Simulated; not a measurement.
# Hf3TiN4 at 2 levels of theory: results, times and hardware

The system is a crystal of composition Hf3TiN4. A run at the r²SCAN level (8 atoms, 8×8×8 k mesh) finished in 45 s, on 4 threads of an Arm Neoverse V1. Every run below took under five minutes.

Cell: 8 atoms, space group Pm-3m, edges of 4.490 Å, angles of 90°, 11.32 Å³ per atom. Single points with forces and stress, run with an electronic-structure code. Settings: no spin polarisation. Each run used 4 threads of an Arm Neoverse V1.
- PBE (plane waves to 420 eV with PAW; 6×6×6 mesh): 2.2 s; no gap, pressure 0.0 GPa
- r²SCAN (plane waves to 500 eV with PAW; 8×8×8 mesh; also bands on a path, DOS, Bader charges, populations and fields on a grid): 45 s; no gap, pressure −3.8 GPa

No cost ratio is given, since the runs differ in settings.

Starting cell: 8 atoms, space group Pm-3m, edges of 4.452 Å, angles of 90°, 11.03 Å³ per atom. Relaxation of cell and atoms, run with an electronic-structure code. Settings: plane waves to 500 eV with PAW; an 8×8×8 k mesh; no spin polarisation. r²SCAN took 2.2 min on 1 thread of an Arm Neoverse V2. Result: relaxed volume 11.16 Å³/atom, no gap.

The r²SCAN (single point) run was launched with `dft run input.yaml --threads 4 --pin off --max-ram 8192MiB --backend cpu --events-out ev --progress --plain --runs-dir out`.

Each time is the wall time of a single run on a host shared with other jobs, which makes it rough. The program was a development build of December 2026, and later builds may differ in speed. The results hold for the settings shown, and need not be converged.
